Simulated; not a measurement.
# Timings for C4Si4: PBE, CCSD(T) and more

C4Si4 has 8 atoms, and is taken here as neutral and with spin multiplicity 1. A run at the CCSD(T)/def2-SVPD level (176 basis functions) needed 81 s, on 4 threads of an Arm Neoverse V2, building on an earlier run. Every run below took under five minutes.

Neighbour distances: Si–Si 2.35 to 2.55 Å, Si–C 1.74 to 1.92 Å, C–C 1.28 to 1.35 Å. Single points, run with an electronic-structure code. Settings: no search from other starts. Hardware for each run: 4 threads of an Arm Neoverse V2.

| Method | Basis | Energy (hartree) | Correlation energy (hartree) | HOMO–LUMO gap (eV) | Wall time | Notes |
| --- | --- | --- | --- | --- | --- | --- |
| PBE-D4 | def2-TZVPD (320 functions) | −1309.45777 | – | 0.56 | 6.5 s | started from an earlier run |
| PBE0-D4 | def2-TZVPD (320 functions) | −1309.52173 | – | 1.66 | 11 s |  |
| ωB97M-V | def2-TZVPD (320 functions) | −1310.05180 | – | 4.68 | 95 s | started from an earlier run |
| CCSD(T) | def2-SVPD (176 functions) | −1307.35105 | −1.01219 | – | 81 s | 24 frozen orbitals; started from an earlier run |

No ratio to PBE-D4/def2-TZVPD is drawn for PBE0-D4/def2-TZVPD, ωB97M-V/def2-TZVPD or CCSD(T)/def2-SVPD, because of different settings or a start from an earlier run. The T1 diagnostic reaches 0.063, so coupled cluster is less dependable here than usual.

The CCSD(T)/def2-SVPD run was launched with `dft run in.yaml --threads 4 --pin off --events-out ev --progress --plain --max-ram 4787MiB`.

Each time is the wall time of a single run on a host shared with other jobs, which makes it rough. The times of the program are those of a development build of December 2026. Results belong to these settings; their convergence is not shown here.
